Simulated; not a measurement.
# C18H23ClN2Si at 2 levels of theory: results, times and hardware

C18H23ClN2Si (SMILES C[Si](C)(Cl)CCCCc1ccc(N=Nc2ccccc2)cc1) has 45 atoms, and is taken here as neutral and with spin multiplicity 3, which need not be its ground state. A run at the PBE0-D4/def2-TZVP level (832 basis functions) finished in 10 s, on one NVIDIA H100 GPU and 2 threads of an AMD EPYC 7R13 (Zen 3).

Neighbour distances include: Si–Cl 2.12 Å, Si–C 1.88 to 1.89 Å, N–N 1.27 Å, C–N 1.41 Å. Single points, run with an electronic-structure code. Settings: def2-TZVP (832 functions); unrestricted; no search from other starts; density fitting. Each one ran with one NVIDIA H100 GPU and 2 threads of an AMD EPYC 7R13 (Zen 3).

| Method | Energy (hartree) | Wall time | Notes |
| --- | --- | --- | --- |
| PBE-D4 | −1557.92928 | 12 s | started from an earlier run |
| PBE0-D4 | −1558.06423 | 10 s |  |

No cost ratio is given, since the runs differ in settings.

The PBE0-D4 run was launched with `dft run in.yaml --threads 2 --pin off --events-out ev --progress --plain --max-ram 31744MiB --backend cuda --devices 0, --max-vram 18GiB`.

Each time is the wall time of a single run on a shared host, where other jobs can slow it. Other jobs may have used the GPU too. The program was a development build of December 2026, and later builds may differ in speed. The results hold for the settings shown, and need not be converged.
